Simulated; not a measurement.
# Ga62SiO96: results and run times by method

The system is a supercell of composition Ga62SiO96 with a charge of −2 per cell. A run at the HSE06 level (159 atoms, 1×1×1 k mesh) finished in 37 s, on one NVIDIA H100 GPU and 4 threads of an AMD EPYC 7R13 (Zen 3). Every run below took under a minute.

Cell: 159 atoms, edges of 12.456, 12.333 and 11.754 Å, angles of 90°, 103.7° and 90°, 11.03 Å³ per atom. Single points with forces, run with an electronic-structure code. Settings: no spin polarisation. Each one ran with one NVIDIA H100 GPU and 4 threads of an AMD EPYC 7R13 (Zen 3).
- PBE (plane waves to 420 eV with PAW (an earlier set); 1×1×1 shifted mesh): 4.9 s; gap 2.15 eV, largest force 0.029 eV/Å
- r²SCAN (plane waves to 500 eV with PAW (an earlier set); 1×1×1 mesh): 4.6 s; gap 1.92 eV, largest force 0.502 eV/Å
- HSE06 (plane waves to 420 eV with PAW (an earlier set); 1×1×1 mesh): 37 s; gap 3.05 eV, largest force 0.661 eV/Å

No ratio to PBE is drawn for r²SCAN or HSE06, since the runs differ in settings.

Times are wall-clock times, each measured once on a host shared with other jobs, which makes it rough. Other jobs may have used the GPU too. The program was a development build of December 2026, and later builds may differ in speed. Gaps lie between the cell's highest filled and lowest empty level on the k mesh. The results hold for the settings shown, and need not be converged.
